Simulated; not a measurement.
RbHg2 at 2 levels of theory: results, times and hardware

The system is a crystal of composition RbHg2. A run at the r²SCAN level (6 atoms, 5×5×5 k mesh) finished in 22 s, on 1 thread of an Intel Xeon 6975P-C (Granite Rapids). Every run below took under ten minutes.

Starting cell: 3 atoms, space group C2/m, edges of 4.955, 4.955 and 5.532 Å, angles of 106.4°, 106.4° and 89.4°, 41.52 Å³ per atom. Relaxation of cell and atoms, run with an electronic-structure code. Settings: plane waves to 420 eV with PAW; a 10×10×10 k mesh; no spin polarisation. PBE took 5.2 min on 1 thread of an Arm Neoverse V1. Result: relaxed volume 40.92 Å³/atom, no gap.

Another cell: 6 atoms, space group C2/m, edges of 4.027, 6.015 and 8.304 Å, angles of 101.6°, 76° and 109.6°, 30.39 Å³ per atom. Single point with forces and stress, run with an electronic-structure code. Settings: plane waves to 500 eV with PAW; a 5×5×5 k mesh; no spin polarisation. r²SCAN took 22 s on 1 thread of an Intel Xeon 6975P-C (Granite Rapids). Result: no gap, pressure 6.1 GPa, largest force 0.864 eV/Å.

The forces show that the atoms are well away from equilibrium.

The r²SCAN run was launched with:
    dft run input.yaml --threads 1 --pin off --max-ram 2560MiB --backend cpu --events-out ev --progress --plain --runs-dir out

Times are wall-clock times, each measured once on a host shared with other jobs, which makes it rough. The program was a development build of December 2026, and later builds may differ in speed. Results belong to these settings; their convergence is not shown here.
